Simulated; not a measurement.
Timings for C3H7O2: HF and r²SCAN

C3H7O2 (SMILES CCC#[O+].O) has 12 atoms, and is taken here with a charge of +1 and with spin multiplicity 1. A run at the r²SCAN-D4/def2-SVP level (105 basis functions) needed 2.7 s, on 2 threads of an Intel Xeon at 2.5 GHz (Skylake/Cascade Lake). Every run below took under ten seconds.

Neighbour distances: C–O 1.14 Å, C–C 1.42 to 1.54 Å, O–H 0.97 Å, C–H 1.09 to 1.10 Å. No bond of normal length joins C3H5O and H2O, which come within 1.88 Å. Single points, run with an electronic-structure code. Each run used 2 threads of an Intel Xeon at 2.5 GHz (Skylake/Cascade Lake).

Method     Basis                     Energy (hartree)  Wall time  Notes
r²SCAN-D4  def2-SVP (105 functions)  −268.34030        2.7 s      no search from other starts
HF         STO-3G (32 functions)     −263.73557        0.31 s

No ratio is drawn from the two times, since the runs differ in settings.

The r²SCAN-D4/def2-SVP run was launched with:
    dft run input.yaml --threads 2 --pin off --max-ram 4350MiB --events-out events.jsonl --progress --plain --runs-dir runs

Times are wall-clock times, each measured once on a host shared with other jobs, which makes it rough. The program was a development build of December 2026, and later builds may differ in speed. Unless noted, its times include a search for a lower state from other starts. The results hold for the settings shown, and need not be converged.
